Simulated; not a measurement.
# C3H6Si: results and run times by method

C3H6Si has 10 atoms, and is taken here with a charge of +1 and with spin multiplicity 2. A run at the B3LYP/pcseg-2 level (208 basis functions) took 24 s, on 2 threads of an AMD EPYC 9R14 (Zen 4). Every run below took under a minute.

Neighbour distances: Si–C 1.89 Å, C–C 1.20 to 1.45 Å, Si–H 1.48 to 1.49 Å, C–H 1.06 to 1.09 Å. Single points, run with an electronic-structure code. Each one ran with 2 threads of an AMD EPYC 9R14 (Zen 4).

| Method | Basis | Energy (hartree) | Wall time | Notes |
| --- | --- | --- | --- | --- |
| B3LYP | pcseg-2 (208 functions) | −407.08082 | 24 s | unrestricted |
| CAM-B3LYP-D3(BJ) | cc-pVDZ (90 functions) | −406.91918 | 5.5 s | restricted open-shell; also forces |
| LC-ωPBE | aug-cc-pVDZ (150 functions) | −406.80743 | 14 s | unrestricted; also forces |

No ratio to B3LYP/pcseg-2 is drawn for CAM-B3LYP-D3(BJ)/cc-pVDZ or LC-ωPBE/aug-cc-pVDZ, since the runs differ in settings.

The B3LYP/pcseg-2 run was launched with `dft run in.yaml --threads 2 --pin off --events-out ev --progress --plain --max-ram 4352MiB`.

Each time is the wall time of a single run on a shared host, where other jobs can slow it. The program was a development build of December 2026, and later builds may differ in speed. Unless noted, its times include a search for a lower state from other starts. The results hold for the settings shown, and need not be converged.
